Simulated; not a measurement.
# How long does r²SCAN take for LuN?

The system is a crystal of composition LuN. A run at the r²SCAN level (2 atoms, 13×13×11 k mesh) finished in 25 s, on 1 thread of an Arm Neoverse V1.

Cell: 2 atoms, space group P-6m2, edges of 3.270, 3.270 and 2.980 Å, angles of 90°, 90° and 120°, 13.80 Å³ per atom. Single points with forces, stress and bands on a path, computed with an electronic-structure code. Settings: a 13×13×11 k mesh; no spin polarisation. Each run used 1 thread of an Arm Neoverse V1.

| Method | Basis | Gap (eV) | Pressure (GPa) | Wall time | Notes |
| --- | --- | --- | --- | --- | --- |
| LDA | all-electron LAPW | none | −11.0 | 77 s |  |
| PBEsol | all-electron LAPW | 0.04 | −6.0 | 78 s |  |
| r²SCAN | PAW, 500 eV | 0.31 | −3.5 | 25 s | also field gradients |

No ratio to LDA is drawn for r²SCAN, since the runs differ in settings.

The r²SCAN run was launched with `dft run input.yaml --threads 1 --pin off --max-ram 2048MiB --backend cpu --events-out ev --progress --plain --runs-dir out`.

Each time is the wall time of a single run on a shared host, where other jobs can slow it. The times of the program are those of a development build of December 2026. Gaps are read on the k mesh, which can miss the band edges. The results hold for the settings shown, and need not be converged.
